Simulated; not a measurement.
# PtI2 at 8 levels of theory: results, times and hardware

PtI2 has 3 atoms, and is taken here as neutral and with spin multiplicity 3, which need not be its ground state. A run at the RPA@PBE/def2-TZVP level (140 basis functions) finished in 4.1 s, on 4 threads of an Arm Neoverse V2, building on an earlier run. Every run below took under ten seconds.

Neighbour distances: Pt–I 2.46 Å. Single points, computed with an electronic-structure code. Settings: def2-TZVP (140 functions); unrestricted; no search from other starts; core potential; started from an earlier run. Hardware for each run: 4 threads of an Arm Neoverse V2.

| Method | Energy (hartree) | Correlation energy (hartree) | Wall time | Notes |
| --- | --- | --- | --- | --- |
| LDA | −713.84417 | – | 0.90 s |  |
| PBE-D4 | −714.86402 | – | 1.7 s |  |
| r²SCAN-D4 | −715.12045 | – | 4.7 s |  |
| B3LYP-D4 | −715.06530 | – | 3.4 s |  |
| HSE06-D4 | −714.84524 | – | 3.4 s |  |
| PBE0-D4 | −714.84798 | – | 4.1 s |  |
| MP2 | −713.20471 | −1.39360 | 5.5 s | 8 frozen orbitals |
| RPA@PBE | −713.53499 | −1.80039 | 4.1 s | 8 frozen orbitals |

No ratio to PBE-D4 is drawn for the higher levels, because of a start from an earlier run.

The RPA@PBE run was launched with `dft run in.yaml --threads 4 --pin off --events-out ev --progress --plain --max-ram 3916MiB`.

Times are wall-clock times, each measured once on a host shared with other jobs, which makes it rough. The times of the program are those of a development build of December 2026. The results hold for the settings shown, and need not be converged.
